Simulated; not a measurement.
# SiN2H2ClF: results and run times by method

SiN2H2ClF (SMILES F[Si]1(Cl)[N-][NH2+]1) has 7 atoms, and is taken here as neutral and with spin multiplicity 1. A run at the r²SCAN-D4/def2-SVP level (88 basis functions) finished in 4.8 s, on 1 thread of an Intel Xeon at 2.5 GHz (Skylake/Cascade Lake). Every run below took under ten seconds.

Neighbour distances include: Si–Cl 1.99 Å, Si–F 1.61 Å, Si–N 1.64 to 1.94 Å, N–N 1.51 Å. Single points, run with an electronic-structure code. Each one ran with 1 thread of an Intel Xeon at 2.5 GHz (Skylake/Cascade Lake).

| Method | Basis | Energy (hartree) | HOMO–LUMO gap (eV) | Wall time | Notes |
| --- | --- | --- | --- | --- | --- |
| r²SCAN-D4 | def2-SVP (88 functions) | −959.70371 | 3.47 | 4.8 s | no search from other starts |
| HF | STO-3G (35 functions) | −946.81081 | – | 0.87 s |  |

No cost ratio is given, since the runs differ in settings.

The r²SCAN-D4/def2-SVP run was launched with `dft run input.yaml --threads 1 --pin off --max-ram 2610MiB --events-out events.jsonl --progress --plain --runs-dir runs`.

Each time is the wall time of a single run on a shared host, where other jobs can slow it. The program was a development build of December 2026, and later builds may differ in speed. Unless noted, its times include a search for a lower state from other starts. The results hold for the settings shown, and need not be converged.
